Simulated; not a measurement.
# The cost of calculations on C4H12F2In2O2

C4H12F2In2O2 has 22 atoms, and is taken here as neutral and with spin multiplicity 1. A run at the CCSD(T)/def2-TZVPP level (516 basis functions) finished in 3.9 min, on one NVIDIA H100 GPU and 4 threads of an AMD EPYC 7R13 (Zen 3).

Neighbour distances include: In–In 3.29 Å, In–F 1.96 Å, In–O 2.14 Å, In–C 2.12 Å. Single points, computed with an electronic-structure code. Settings: core potential. Each run used one NVIDIA H100 GPU and 4 threads of an AMD EPYC 7R13 (Zen 3).

| Method | Basis | Energy (hartree) | Correlation energy (hartree) | HOMO–LUMO gap (eV) | Dipole (D) | Wall time | Notes |
| --- | --- | --- | --- | --- | --- | --- | --- |
| BLYP-D4 | def2-TZVPP (516 functions) | −890.22895 | – | 4.54 | – | 22 s |  |
| revPBE-D4 | def2-TZVPP (516 functions) | −890.38297 | – | 4.66 | – | 18 s |  |
| B97M-V | def2-TZVPP (516 functions) | −890.30561 | – | 5.14 | – | 22 s |  |
| r²SCAN-D4 | def2-TZVPP (516 functions) | −890.31235 | – | 5.21 | 4.85 | 22 s | also forces |
| HSE06-D4 | def2-TZVPP (516 functions) | −889.84636 | – | 6.34 | – | 19 s |  |
| PBE0-D4 | def2-TZVPP (516 functions) | −889.87527 | – | 7.12 | – | 19 s |  |
| ωB97X-V | def2-TZVPP (516 functions) | −890.21827 | – | 11.41 | – | 31 s |  |
| B2PLYP | def2-TZVPP (516 functions) | −889.63689 | – | – | – | 32 s | 16 frozen orbitals |
| MP2 | def2-QZVPP (980 functions) | −888.65736 | −2.79276 | – | – | 26 s | 16 frozen orbitals |
| CCSD(T) | def2-TZVPP (516 functions) | −888.23060 | −2.39420 | – | – | 3.9 min | 16 frozen orbitals |

No ratio to BLYP-D4/def2-TZVPP is drawn for the higher levels, because of different settings or a GPU on a shared host. A busy host probably lengthened these runs.

The CCSD(T)/def2-TZVPP run was launched with `dft run in.yaml --threads 4 --pin off --events-out ev --progress --plain --max-ram 66560MiB --backend cuda --devices 0, --max-vram 37GiB`.

Each time is the wall time of a single run on a shared host, where other jobs can slow it. Other jobs may have used the GPU too. The program was a development build of December 2026, and later builds may differ in speed. Unless noted, its times include a search for a lower state from other starts. Results belong to these settings; their convergence is not shown here.
